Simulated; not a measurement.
Timings for LiNH2S2O: HF and r²SCAN

LiNH2S2O has 7 atoms, and is taken here as neutral and with spin multiplicity 1. A run at the r²SCAN-D4/def2-SVP level (83 basis functions) finished in 1.6 s, on 2 threads of an Arm Neoverse V1.

Neighbour distances include: S–S 1.93 Å, N–S 1.52 Å, Li–O 1.55 Å, O–H 0.95 Å. No bond of normal length joins LiHO and NHS2, which come within 1.66 Å. Single points, run with an electronic-structure code. Each run used 2 threads of an Arm Neoverse V1.

Method     Basis                    Energy (hartree)  Wall time  Notes
r²SCAN-D4  def2-SVP (83 functions)  −934.60113        1.6 s      no search from other starts
HF         STO-3G (35 functions)    −922.27089        0.24 s

No cost ratio is given, since the runs differ in settings.

The r²SCAN-D4/def2-SVP run was launched with:
    dft run input.yaml --threads 2 --pin off --max-ram 4350MiB --events-out events.jsonl --progress --plain --runs-dir runs

Times are wall-clock times, each measured once on a host shared with other jobs, which makes it rough. The times of the program are those of a development build of December 2026. Unless noted, its times include a search for a lower state from other starts. The results hold for the settings shown, and need not be converged.
